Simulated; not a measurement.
# The cost of calculations on Si5F3

Si5F3 has 8 atoms, and is taken here with a charge of +1 and with spin multiplicity 1. A run at the CCSD(T)/def2-SVP level (132 basis functions) needed 19 s, on 4 threads of an Arm Neoverse V2, building on an earlier run. Every run below took under a minute.

Neighbour distances: Si–Si 2.35 to 2.45 Å, Si–F 1.63 Å. Single points, run with an electronic-structure code. Settings: no search from other starts. Each one ran with 4 threads of an Arm Neoverse V2.
- PBE-D4 (def2-TZVP, 278 functions; started from an earlier run): 3.5 s; energy −1746.01398 hartree, HOMO–LUMO gap 0.59 eV
- r²SCAN-D4 (def2-TZVP, 278 functions; started from an earlier run): 8.5 s; energy −1746.73881 hartree, HOMO–LUMO gap 0.73 eV
- PBE0-D4 (def2-TZVP, 278 functions): 7.5 s; energy −1746.11211 hartree, HOMO–LUMO gap 2.11 eV
- CCSD(T) (def2-SVP, 132 functions; 28 frozen orbitals; started from an earlier run): 19 s; energy −1743.07316 hartree, correlation energy −1.06593 hartree

No ratio to PBE-D4/def2-TZVP is drawn for r²SCAN-D4/def2-TZVP, PBE0-D4/def2-TZVP or CCSD(T)/def2-SVP, because of different settings or a start from an earlier run.

The CCSD(T)/def2-SVP run was launched with `dft run in.yaml --threads 4 --pin off --events-out ev --progress --plain --max-ram 4787MiB`.

Times are wall-clock times, each measured once on a host shared with other jobs, which makes it rough. The times of the program are those of a development build of December 2026. Results belong to these settings; their convergence is not shown here.
